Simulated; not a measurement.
# Zn6S5Cl2: results and run times by method

Zn6S5Cl2 has 13 atoms, and is taken here with a charge of +1 and with spin multiplicity 2. A run at the PBE0-D4/def2-TZVP level (547 basis functions) finished in 24 s, on one NVIDIA H100 GPU and 2 threads of an AMD EPYC 7R13 (Zen 3). Every run below took under a minute.

Neighbour distances: Zn–Zn 2.87 to 2.96 Å, Zn–Cl 2.13 Å, Zn–S 2.14 to 2.63 Å. Single points, run with an electronic-structure code. Settings: def2-TZVP (547 functions); unrestricted; no search from other starts; density fitting. Hardware for each run: one NVIDIA H100 GPU and 2 threads of an AMD EPYC 7R13 (Zen 3).

| Method | Energy (hartree) | Wall time | Notes |
| --- | --- | --- | --- |
| PBE-D4 | −13585.28372 | 15 s | started from an earlier run |
| CAM-B3LYP-D4 | −13588.80372 | 40 s | started from an earlier run |
| PBE0-D4 | −13585.60902 | 24 s |  |

No ratio to PBE-D4 is drawn for CAM-B3LYP-D4 or PBE0-D4, because of different settings or a start from an earlier run.

The PBE0-D4 run was launched with `dft run in.yaml --threads 2 --pin off --events-out ev --progress --plain --max-ram 32768MiB --backend cuda --devices 0, --max-vram 18GiB`.

Each time is the wall time of a single run on a host shared with other jobs, which makes it rough. Other jobs may have used the GPU too. The program was a development build of December 2026, and later builds may differ in speed. The results hold for the settings shown, and need not be converged.
